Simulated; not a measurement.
# B2C62 at 4 levels of theory: results, times and hardware

The system is a supercell of composition B2C62 with a charge of −1 per cell. A run at the HSE06 level (64 atoms, 1×1×1 shifted k mesh) took 94 s, on 7 threads of an Arm Neoverse V2.

Cell: 64 atoms, edges of 7.108 Å, angles of 90°, 5.61 Å³ per atom. Single points with forces and populations, run with an electronic-structure code. Settings: spin-polarised.

| Method | Basis | k mesh | Gap (eV) | Largest force (eV/Å) | Net moment (μB) | Wall time | Hardware | Notes |
| --- | --- | --- | --- | --- | --- | --- | --- | --- |
| PBE | PAW, 420 eV | 1×1×1 shifted | 1.02 | 0.074 | 1.00 | 3.3 s | 1 × NVIDIA H100 + 2 threads, AMD EPYC 7R13 (Zen 3) | symmetry off; also analysis of states |
| PBEsol | PAW, 420 eV | 2×2×2 shifted | none | 0.620 | 0.50 | 4.0 s | 1 × NVIDIA H100 + 2 threads, AMD EPYC 7R13 (Zen 3) |  |
| r²SCAN | PAW, 500 eV | 1×1×1 shifted | 1.66 | 0.175 | 1.00 | 5.7 s | 1 × NVIDIA H100 + 2 threads, AMD EPYC 7R13 (Zen 3) | symmetry off; also analysis of states |
| HSE06 | PAW, 420 eV | 1×1×1 shifted | – | 0.233 | – | 94 s | 7 threads, Arm Neoverse V2 | symmetry off; also analysis of states |

No ratio to PBE is drawn for r²SCAN or HSE06, since the runs differ in hardware or settings. At one k point in this cell, the results of HSE06 may be off.

The r²SCAN run was launched with `dft run in.yaml --threads 2 --pin off --max-ram 20900MiB --runs-dir r --events-out ev --progress --plain --backend cuda --devices 0, --max-vram 18GiB`.

Times are wall-clock times, each measured once on a host shared with other jobs, which makes it rough. Other jobs may have used the GPU too. The program was a development build of December 2026, and later builds may differ in speed. With spin, its times can include a search for a lower state. Gaps lie between the cell's highest filled and lowest empty level on the k mesh. The 1×1×1 mesh is coarse, and a denser one would cost more. Results belong to these settings; their convergence is not shown here.
